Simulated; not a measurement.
# How long does r²SCAN take for Sn2SiH3?

Sn2SiH3 has 6 atoms, and is taken here as neutral and with spin multiplicity 2. A run at the r²SCAN-D4/def2-SVP level (85 basis functions) took 6.3 s, on 1 thread of an Intel Xeon Platinum 8259CL (Cascade Lake). Every run below took under a minute.

Neighbour distances: Sn–Sn 3.13 Å, Sn–Si 2.38 to 3.05 Å, Sn–H 1.81 Å, Si–H 1.46 Å. Single points, run with an electronic-structure code. Settings: unrestricted. Hardware for each run: 1 thread of an Intel Xeon Platinum 8259CL (Cascade Lake).

| Method | Basis | Energy (hartree) | Wall time | Notes |
| --- | --- | --- | --- | --- |
| r²SCAN-D4 | def2-SVP (85 functions) | −719.85984 | 6.3 s | no search from other starts; core potential |
| HF | STO-3G (66 functions) | −12213.76671 | 37 s |  |

No cost ratio is given, since the runs differ in settings. ⟨S²⟩ of the unrestricted determinant reaches 1.54, against 0.75 for a pure spin state.

The r²SCAN-D4/def2-SVP run was launched with `dft run input.yaml --threads 1 --pin off --max-ram 2610MiB --events-out events.jsonl --progress --plain --runs-dir runs`.

Times are wall-clock times, each measured once on a host shared with other jobs, which makes it rough. The program was a development build of December 2026, and later builds may differ in speed. Unless noted, its times include a search for a lower state from other starts. Results belong to these settings; their convergence is not shown here.
